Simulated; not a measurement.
# La5Sn3 at 2 levels of theory: results, times and hardware

The system is a crystal of composition La5Sn3. A relaxation of cell and atoms at the r²SCAN level (16 atoms, 6×6×6 k mesh) finished in 11 min, on 8 threads of an Arm Neoverse V1.

Starting cell: 16 atoms, space group I4/mcm, edges of 9.645 Å, angles of 96.4°, 96.4° and 140.9°, 33.32 Å³ per atom. Relaxations of cell and atoms, computed with an electronic-structure code. Further output: populations. Settings: a 6×6×6 k mesh; spin-polarised. Hardware for each run: 8 threads of an Arm Neoverse V1.

| Method | Basis | Relaxed volume (Å³/atom) | Gap (eV) | Net moment (μB) | Wall time |
| --- | --- | --- | --- | --- | --- |
| PBE | PAW, 420 eV | 32.75 | none | 2.35 | 6.9 min |
| r²SCAN | PAW, 500 eV | 33.37 | none | 6.60 | 11 min |

No cost ratio is given, since the runs differ in settings.

The r²SCAN run was launched with `dft run input.yaml --threads 8 --pin off --max-ram 20480MiB --backend cpu --events-out ev --progress --plain --runs-dir out`.

Each time is the wall time of a single run on a shared host, where other jobs can slow it. The times of the program are those of a development build of December 2026. With spin, its times can include a search for a lower state. Some runs may not have reached the lowest state. Results belong to these settings; their convergence is not shown here.
